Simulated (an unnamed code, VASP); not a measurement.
# ZnInAs2: results and run times by method

The system is a crystal of composition ZnInAs2. A run at the HSE06 level (8 atoms, 2×2×2 k mesh) needed 19 min in VASP, with 1 MPI rank on an AMD EPYC 7R13 (Zen 3).

Starting cell: 8 atoms, space group I-42d, edges of 5.940, 5.940 and 7.204 Å, angles of 65.7°, 65.7° and 90°, 25.82 Å³ per atom. Relaxation of cell and atoms, run with the unnamed code. Further output: DOS, Bader charges, populations and fields on a grid. Settings: plane waves to 420 eV with PAW; a 6×6×6 k mesh; no spin polarisation; started from an earlier run. PBE result: relaxed volume 26.13 Å³/atom, no gap.

The cell is the same as at the start above. Single point with forces and stress, computed with VASP 6.6.1. Settings: plane waves to 400 eV with PAW (As, In_d, Zn); a 2×2×2 k mesh; no spin polarisation. HSE06 took 19 min with 1 MPI rank on an AMD EPYC 7R13 (Zen 3). Result: no gap, pressure 1.4 GPa, largest force 1.920 eV/Å.

The forces show that the atoms are well away from equilibrium. The time of HSE06 includes a first step with PBE, which took 30 s. A busy host probably lengthened the run of HSE06.

Each step of the HSE06 run was launched with `mpirun -np 1 vasp_std > vasp.out`.

Times are wall-clock times, each measured once on a host shared with other jobs, which makes it rough. The 2×2×2 mesh is coarse, and a denser one would cost more. Results belong to these settings; their convergence is not shown here.
